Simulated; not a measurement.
# CH4FGeSn at 3 levels of theory: results, times and hardware

CH4FGeSn has 8 atoms, and is taken here with a charge of +1 and with spin multiplicity 1. A run at the CCSD(T)/def2-SVP level (106 basis functions) finished in 9.0 s, on 2 threads of an Intel Xeon 6975P-C (Granite Rapids).

Neighbour distances include: Sn–Ge 3.20 Å, Sn–F 2.23 Å, Sn–C 2.27 Å, Ge–F 1.95 Å. Single points, computed with an electronic-structure code. Settings: core potential. Each run used 2 threads of an Intel Xeon 6975P-C (Granite Rapids).

| Method | Basis | Energy (hartree) | Correlation energy (hartree) | HOMO–LUMO gap (eV) | Wall time | Notes |
| --- | --- | --- | --- | --- | --- | --- |
| PBE0 | def2-TZVPD (223 functions) | −2431.10315 | – | 4.20 | 5.7 s | also forces |
| MP2 | def2-TZVPP (216 functions) | −2429.18576 | −0.96359 | – | 5.4 s | 15 frozen orbitals |
| CCSD(T) | def2-SVP (106 functions) | −2428.45994 | −0.67712 | – | 9.0 s | 15 frozen orbitals |

No ratio to PBE0/def2-TZVPD is drawn for MP2/def2-TZVPP or CCSD(T)/def2-SVP, since the runs differ in settings.

The CCSD(T)/def2-SVP run was launched with `dft run input.yaml --threads 2 --pin off --max-ram 4350MiB --events-out events.jsonl --progress --plain --runs-dir runs`.

Times are wall-clock times, each measured once on a shared host, where other jobs can slow it. The times of the program are those of a development build of December 2026. Unless noted, its times include a search for a lower state from other starts. Results belong to these settings; their convergence is not shown here.
